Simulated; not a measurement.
# Timings for Au3Si: PBE, PBE0 and more

Au3Si has 4 atoms, and is taken here as neutral and with spin multiplicity 2. A run at the PBE0-D4/def2-TZVP level (157 basis functions) needed 9.5 s, on 4 threads of an Arm Neoverse V2, building on an earlier run.

Neighbour distances: Au–Au 2.72 Å, Au–Si 2.38 to 2.48 Å. Single points, run with an electronic-structure code. Settings: def2-TZVP (157 functions); unrestricted; no search from other starts; core potential; started from an earlier run. Each run used 4 threads of an Arm Neoverse V2.

| Method | Energy (hartree) | Wall time |
| --- | --- | --- |
| PBE-D4 | −696.76332 | 8.5 s |
| r²SCAN-D4 | −696.91722 | 31 s |
| PBE0-D4 | −696.62824 | 9.5 s |

No ratio to PBE-D4 is drawn for r²SCAN-D4 or PBE0-D4, because of a start from an earlier run.

The PBE0-D4 run was launched with `dft run in.yaml --threads 4 --pin off --events-out ev --progress --plain --max-ram 3916MiB`.

Times are wall-clock times, each measured once on a shared host, where other jobs can slow it. The program was a development build of December 2026, and later builds may differ in speed. The results hold for the settings shown, and need not be converged.
